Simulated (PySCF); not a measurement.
# Timings for C5H7NO2: revPBE and PBE0

C5H7NO2 (SMILES NC(=O)C(=O)C1CC1) has 15 atoms, and is taken here as neutral and with spin multiplicity 1. A TDDFT calculation at the PBE0/def2-SVPD level (222 basis functions) needed 41 s in PySCF, on 1 thread of an Arm Neoverse V2. Every run below took under a minute.

Neighbour distances include: C–O 1.21 Å, C–N 1.34 Å, C–C 1.46 to 1.54 Å, N–H 1.01 Å. TDDFT calculations with polarisability, run with PySCF 2.14.0 (with in-house routines). Settings: def2-SVPD (222 functions); density fitting.
- revPBE (1 singlet and 2 triplets): 41 s on 1 thread of an Arm Neoverse V1; lowest singlet excitation 2.89 eV, HOMO–LUMO gap 2.71 eV
- PBE0 (6 singlets and 2 triplets; also fields on a grid): 41 s on 1 thread of an Arm Neoverse V2; lowest singlet excitation 3.35 eV, HOMO–LUMO gap 5.27 eV

No cost ratio is given, since the runs differ in hardware and settings.

Times are wall-clock times, each measured once on a host shared with other jobs, which makes it rough. Results belong to these settings; their convergence is not shown here.
